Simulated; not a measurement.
Timings for Mg3H3: PBE, CCSD(T) and more

Mg3H3 has 6 atoms, and is taken here as neutral and with spin multiplicity 2. A run at the CCSD(T)/def2-TZVPD level (132 basis functions) needed 62 s, on 4 threads of an Arm Neoverse V2, building on an earlier run. Every run below took under five minutes.

Neighbour distances: Mg–Mg 2.80 to 3.01 Å, Mg–H 1.72 to 1.91 Å. Single points, run with an electronic-structure code. Settings: unrestricted; no search from other starts. Each run used 4 threads of an Arm Neoverse V2.

Method      Basis                       Energy (hartree)  Correlation energy (hartree)  Dipole (D)  Wall time  Notes
BLYP-D4     def2-TZVP (114 functions)   −602.00522        –                             –           1.1 s      started from an earlier run
PBE-D4      def2-TZVP (114 functions)   −601.60904        –                             2.98        1.2 s      started from an earlier run; also forces
B97M-V      def2-TZVP (114 functions)   −601.86724        –                             –           5.0 s      started from an earlier run
r²SCAN-D4   def2-TZVP (114 functions)   −601.89939        –                             –           3.1 s      started from an earlier run
HF          STO-3G (30 functions)       −592.85141        –                             –           0.10 s
BHLYP-D4    def2-TZVP (114 functions)   −601.98923        –                             –           1.5 s      started from an earlier run
LC-ωPBE     def2-TZVP (114 functions)   −601.75103        –                             –           2.7 s      started from an earlier run
r²SCANh-D4  def2-TZVP (114 functions)   −601.89310        –                             –           3.1 s      started from an earlier run
B2PLYP      def2-TZVP (114 functions)   −601.77046        –                             –           1.8 s      3 frozen orbitals; started from an earlier run
MP2         def2-TZVP (114 functions)   −601.12554        −0.59905                      –           0.75 s     3 frozen orbitals; started from an earlier run
RPA@PBE     def2-TZVP (114 functions)   −601.49442        −0.99720                      –           1.6 s      3 frozen orbitals; started from an earlier run
CCSD(T)     def2-TZVPD (132 functions)  −601.18937        −0.66209                      –           62 s       3 frozen orbitals; started from an earlier run

No ratio to PBE-D4/def2-TZVP is drawn for the higher levels, since the runs differ in settings.

The CCSD(T)/def2-TZVPD run was launched with:
    dft run in.yaml --threads 4 --pin off --events-out ev --progress --plain --max-ram 3916MiB

Times are wall-clock times, each measured once on a host shared with other jobs, which makes it rough. The times of the program are those of a development build of December 2026. Results belong to these settings; their convergence is not shown here.
